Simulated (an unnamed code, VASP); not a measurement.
What HSE06 cost for In15P16H

The system is a supercell of composition In15P16H with a charge of +1 per cell. A run at the HSE06 level (32 atoms, 1×1×1 shifted k mesh) finished in 16 min in VASP, with 4 MPI ranks on an Intel Xeon Platinum 8375C (Ice Lake).

Cell: 32 atoms, edges of 10.233 Å, angles of 109.5°, 25.78 Å³ per atom. Single points with forces, run with the unnamed code. Settings: spin-polarised; total moment held. Each run used one NVIDIA H100 GPU and 2 threads of an AMD EPYC 7R13 (Zen 3).

Method  Basis                         k mesh         Gap (eV)  Largest force (eV/Å)  Net moment (μB)  Notes
LDA     PAW (an earlier set), 420 eV  1×1×1 shifted  none      0.383                 1.00
PBE     PAW (an earlier set), 420 eV  2×2×2 shifted  none      0.237                 1.00             started from an earlier run; also populations, field gradients and analysis of states
r²SCAN  PAW (an earlier set), 500 eV  1×1×1 shifted  none      0.456                 1.00

No ratio to PBE is drawn for r²SCAN, since the runs differ in settings.

The cell is the same as above. Single points with forces, stress, populations and field gradients, computed with VASP 6.6.1. Settings: plane waves to 400 eV with PAW (H, In_d, P); a 1×1×1 shifted k mesh; spin-polarised; symmetry off; total moment held.

Method  Largest force (eV/Å)  Net moment (μB)  Wall time  Hardware                                              Notes
HSE06   0.402                 1.00             16 min     4 MPI ranks, Intel Xeon Platinum 8375C (Ice Lake)     PRECFOCK = Fast
HSE06   0.402                 1.00             20 min     1 × NVIDIA H100 + 4 MPI ranks, AMD EPYC 7R13 (Zen 3)  PRECFOCK = Fast

No cost ratio is given, since the runs differ in hardware. The times of HSE06 (CPU) and HSE06 (GPU) include a first step with PBE, which took 2.4 min and 3.2 min. A busy host probably lengthened the run of HSE06 (GPU).

Each step of the HSE06 (CPU) run was launched with:
    mpirun -np 4 vasp_std > vasp.out

Each time is the wall time of a single run on a shared host, where other jobs can slow it. Other jobs may have used the GPU too. The 1×1×1 mesh is coarse, and a denser one would cost more. Results belong to these settings; their convergence is not shown here.
